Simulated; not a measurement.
# C4H5ClN2O: results and run times by method

C4H5ClN2O (SMILES OCn1cc(Cl)cn1) has 13 atoms, and is taken here as neutral and with spin multiplicity 1. A run at the CCSD(T)/def2-SVP level (141 basis functions) finished in 34 s, on 4 threads of an Arm Neoverse V1. Every run below took under a minute.

Neighbour distances include: C–Cl 1.72 Å, C–O 1.39 Å, N–N 1.34 Å, C–N 1.33 to 1.45 Å. Single points, run with an electronic-structure code. Hardware for each run: 4 threads of an Arm Neoverse V1.

| Method | Basis | Energy (hartree) | Correlation energy (hartree) | Wall time | Notes |
| --- | --- | --- | --- | --- | --- |
| MP2 | def2-TZVPP (329 functions) | −799.21654 | −1.47470 | 11 s | 12 frozen orbitals |
| CCSD(T) | def2-SVP (141 functions) | −798.45766 | −1.26292 | 34 s | 12 frozen orbitals |

No ratio is drawn from the two times, since the runs differ in settings.

Another geometry was used too. Neighbour distances include: C–Cl 1.71 Å, C–O 1.39 Å, N–N 1.33 Å, C–N 1.32 to 1.44 Å. Single point, run with an electronic-structure code. Settings: def2-SVP (141 functions); no search from other starts. r²SCAN-D4 took 2.2 s on 4 threads of an Arm Neoverse V1. Result: energy −799.72045 hartree.

The CCSD(T)/def2-SVP run was launched with `dft run input.yaml --threads 4 --pin off --max-ram 7830MiB --events-out events.jsonl --progress --plain --runs-dir runs`.

Times are wall-clock times, each measured once on a host shared with other jobs, which makes it rough. The times of the program are those of a development build of December 2026. Unless noted, its times include a search for a lower state from other starts. The results hold for the settings shown, and need not be converged.
